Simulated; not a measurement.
# Ge63P at 2 levels of theory: results, times and hardware

The system is a supercell of composition Ge63P with a charge of +2 per cell. A run at the HSE06 level (64 atoms, 1×1×1 shifted k mesh) finished in 2.5 min, on one NVIDIA GB300 GPU and 8 threads of an Arm Neoverse V2. Every run below took under five minutes.

Cell: 64 atoms, edges of 11.351 Å, angles of 90°, 22.85 Å³ per atom. Single points with forces, populations and analysis of states, run with an electronic-structure code. Settings: a 1×1×1 shifted k mesh; spin-polarised; symmetry off. Hardware for each run: one NVIDIA GB300 GPU and 8 threads of an Arm Neoverse V2.
- r²SCAN (plane waves to 500 eV with PAW): 14 s; gap 0.07 eV, largest force 0.049 eV/Å, net moment 0.94 μB
- HSE06 (plane waves to 420 eV with PAW): 2.5 min; largest force 0.032 eV/Å

No cost ratio is given, since the runs differ in settings. At one k point in this cell, the results of HSE06 may be off.

The HSE06 run was launched with `dft run in.yaml --threads 8 --pin off --max-ram 118750MiB --runs-dir r --events-out ev --progress --plain --backend cuda --devices 0,`.

Each time is the wall time of a single run on a shared host, where other jobs can slow it. Other jobs may have used the GPU too. The times of the program are those of a development build of December 2026. With spin, its times can include a search for a lower state. Gaps lie between the cell's highest filled and lowest empty level on the k mesh. The results hold for the settings shown, and need not be converged.
